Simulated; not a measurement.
# The cost of calculations on CH5BFLiSi

CH5BFLiSi has 10 atoms, and is taken here as neutral and with spin multiplicity 1. A run at the r²SCAN-D4/def2-SVP level (94 basis functions) took 3.6 s, on 2 threads of an Intel Xeon at 2.5 GHz (Skylake/Cascade Lake). Every run below took under ten seconds.

Neighbour distances include: Si–C 1.82 Å, B–Si 1.91 Å, B–C 1.46 Å, Li–C 2.20 Å. No bond of normal length joins CH4BLiSi and HF, which come within 1.86 Å. Single points, run with an electronic-structure code. Hardware for each run: 2 threads of an Intel Xeon at 2.5 GHz (Skylake/Cascade Lake).

| Method | Basis | Energy (hartree) | Wall time | Notes |
| --- | --- | --- | --- | --- |
| r²SCAN-D4 | def2-SVP (94 functions) | −462.35113 | 3.6 s | no search from other starts |
| HF | STO-3G (34 functions) | −455.48623 | 0.39 s |  |

No cost ratio is given, since the runs differ in settings.

The r²SCAN-D4/def2-SVP run was launched with `dft run input.yaml --threads 2 --pin off --max-ram 4350MiB --events-out events.jsonl --progress --plain --runs-dir runs`.

Times are wall-clock times, each measured once on a host shared with other jobs, which makes it rough. The program was a development build of December 2026, and later builds may differ in speed. Unless noted, its times include a search for a lower state from other starts. The results hold for the settings shown, and need not be converged.
